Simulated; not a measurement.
# Timings for CHCl2F: HF and r²SCAN

CHCl2F (SMILES Cl.F[C]Cl) has 5 atoms, and is taken here as neutral and with spin multiplicity 1. A run at the r²SCAN-D4/def2-SVP level (69 basis functions) finished in 4.5 s, on 1 thread of an AMD EPYC (Zen 3).

Neighbour distances: C–Cl 1.71 Å, C–F 1.33 Å, Cl–H 1.28 Å. No bond of normal length joins CClF and HCl, which come within 2.32 Å. Single points, computed with an electronic-structure code. Each one ran with 1 thread of an AMD EPYC (Zen 3).
- r²SCAN-D4 (def2-SVP, 69 functions; no search from other starts): 4.5 s; energy −1058.30704 hartree
- HF (STO-3G, 29 functions): 1.0 s; energy −1045.02995 hartree

No ratio is drawn from the two times, since the runs differ in settings. A busy host probably lengthened the run of r²SCAN-D4/def2-SVP.

The r²SCAN-D4/def2-SVP run was launched with `dft run input.yaml --threads 1 --pin off --max-ram 2610MiB --events-out events.jsonl --progress --plain --runs-dir runs`.

Times are wall-clock times, each measured once on a host shared with other jobs, which makes it rough. The times of the program are those of a development build of December 2026. Unless noted, its times include a search for a lower state from other starts. The results hold for the settings shown, and need not be converged.
